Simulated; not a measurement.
# What r²SCAN and CCSD(T) cost for C2H7NSSi

C2H7NSSi (SMILES NC(=S)C[SiH3]) has 12 atoms, and is taken here as neutral and with spin multiplicity 1. A run at the CCSD(T)/def2-SVP level (113 basis functions) took 7.5 s, on 2 threads of an Intel Xeon Platinum 8488C (Sapphire Rapids). Every run below took under ten seconds.

Neighbour distances include: C–S 1.66 Å, Si–C 1.91 Å, C–N 1.35 Å, C–C 1.51 Å. Single points, run with an electronic-structure code. Hardware for each run: 2 threads of an Intel Xeon Platinum 8488C (Sapphire Rapids).

| Method | Basis | Energy (hartree) | Correlation energy (hartree) | Wall time | Notes |
| --- | --- | --- | --- | --- | --- |
| MP2 | def2-TZVPP (275 functions) | −821.64284 | −0.84174 | 6.9 s | 13 frozen orbitals |
| CCSD(T) | def2-SVP (113 functions) | −821.16393 | −0.75543 | 7.5 s | 13 frozen orbitals |

No cost ratio is given, since the runs differ in settings.

Another geometry was used too. Neighbour distances include: C–S 1.64 Å, Si–C 1.92 Å, C–N 1.34 Å, C–C 1.48 Å. Single point, run with an electronic-structure code. Settings: def2-SVP (113 functions); no search from other starts. r²SCAN-D4 took 1.5 s on 2 threads of an Intel Xeon Platinum 8488C (Sapphire Rapids). Result: energy −822.41661 hartree.

The CCSD(T)/def2-SVP run was launched with `dft run input.yaml --threads 2 --pin off --max-ram 4350MiB --events-out events.jsonl --progress --plain --runs-dir runs`.

Each time is the wall time of a single run on a shared host, where other jobs can slow it. The times of the program are those of a development build of December 2026. Unless noted, its times include a search for a lower state from other starts. Results belong to these settings; their convergence is not shown here.
